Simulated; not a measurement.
# How long does CCSD(T) take for Si2H5O2?

Si2H5O2 (SMILES O[SiH+]O[SiH3]) has 9 atoms, and is taken here with a charge of +1 and with spin multiplicity 1. A run at the CCSD(T)/def2-SVP level (89 basis functions) needed 11 s, on 1 thread of an Intel Xeon at 2.5 GHz (Skylake/Cascade Lake). Every run below took under a minute.

Neighbour distances: Si–O 1.56 to 1.75 Å, Si–H 1.46 to 1.48 Å, O–H 0.97 Å. Single points, computed with an electronic-structure code. Each one ran with 1 thread of an Intel Xeon at 2.5 GHz (Skylake/Cascade Lake).

| Method | Basis | Energy (hartree) | Correlation energy (hartree) | HOMO–LUMO gap (eV) | Wall time | Notes |
| --- | --- | --- | --- | --- | --- | --- |
| PBE0 | def2-TZVPD (211 functions) | −731.94991 | – | 7.04 | 21 s | also forces |
| MP2 | def2-TZVPP (216 functions) | −731.16207 | −0.69133 | – | 14 s | 12 frozen orbitals |
| CCSD(T) | def2-SVP (89 functions) | −730.65363 | −0.59587 | – | 11 s | 12 frozen orbitals |

No ratio to PBE0/def2-TZVPD is drawn for MP2/def2-TZVPP or CCSD(T)/def2-SVP, since the runs differ in settings.

Another geometry was used too. Neighbour distances: Si–O 1.55 to 1.75 Å, Si–H 1.43 to 1.46 Å, O–H 0.96 Å. Single point, computed with an electronic-structure code. Settings: def2-SVP (89 functions); no search from other starts. r²SCAN-D4 took 4.2 s on 1 thread of an Intel Xeon at 2.5 GHz (Skylake/Cascade Lake). Result: energy −731.82537 hartree, HOMO–LUMO gap 5.80 eV.

The CCSD(T)/def2-SVP run was launched with `dft run input.yaml --threads 1 --pin off --max-ram 2610MiB --events-out events.jsonl --progress --plain --runs-dir runs`.

Times are wall-clock times, each measured once on a shared host, where other jobs can slow it. The program was a development build of December 2026, and later builds may differ in speed. Unless noted, its times include a search for a lower state from other starts. Results belong to these settings; their convergence is not shown here.
